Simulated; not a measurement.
# Sr2Se: results and run times by method

Sr2Se has 3 atoms, and is taken here with a charge of +1 and with spin multiplicity 4, which need not be its ground state. A run at the CCSD(T)/def2-TZVPP level (128 basis functions) needed 12 s, on 4 threads of an Arm Neoverse V2, building on an earlier run. Every run below took under a minute.

Neighbour distances: Sr–Se 3.06 Å. Single points, computed with an electronic-structure code. Settings: unrestricted; no search from other starts; core potential; started from an earlier run. Each run used 4 threads of an Arm Neoverse V2.

| Method | Basis | Energy (hartree) | Correlation energy (hartree) | Wall time | Notes |
| --- | --- | --- | --- | --- | --- |
| PBE-D4 | def2-TZVP (114 functions) | −2462.43812 | – | 2.7 s |  |
| B97M-V | def2-TZVP (114 functions) | −2462.39565 | – | 19 s |  |
| r²SCAN-D4 | def2-TZVP (114 functions) | −2462.81318 | – | 10 s |  |
| HF | def2-TZVP (114 functions) | −2460.46800 | – | 0.90 s |  |
| B3LYP-D4 | def2-TZVP (114 functions) | −2462.87129 | – | 3.1 s |  |
| LC-ωPBE | def2-TZVP (114 functions) | −2462.50447 | – | 5.5 s |  |
| ωB97X-V | def2-TZVP (114 functions) | −2462.54310 | – | 13 s |  |
| MP2 | def2-TZVP (114 functions) | −2461.00402 | −0.53602 | 1.0 s | 9 frozen orbitals |
| RPA@PBE | def2-TZVP (114 functions) | −2461.27534 | −0.83740 | 2.7 s | 9 frozen orbitals |
| CCSD(T) | def2-TZVPP (128 functions) | −2461.13694 | −0.66865 | 12 s | 9 frozen orbitals |

No ratio to PBE-D4/def2-TZVP is drawn for the higher levels, because of different settings or a start from an earlier run.

The CCSD(T)/def2-TZVPP run was launched with `dft run in.yaml --threads 4 --pin off --events-out ev --progress --plain --max-ram 3916MiB`.

Each time is the wall time of a single run on a host shared with other jobs, which makes it rough. The program was a development build of December 2026, and later builds may differ in speed. Results belong to these settings; their convergence is not shown here.
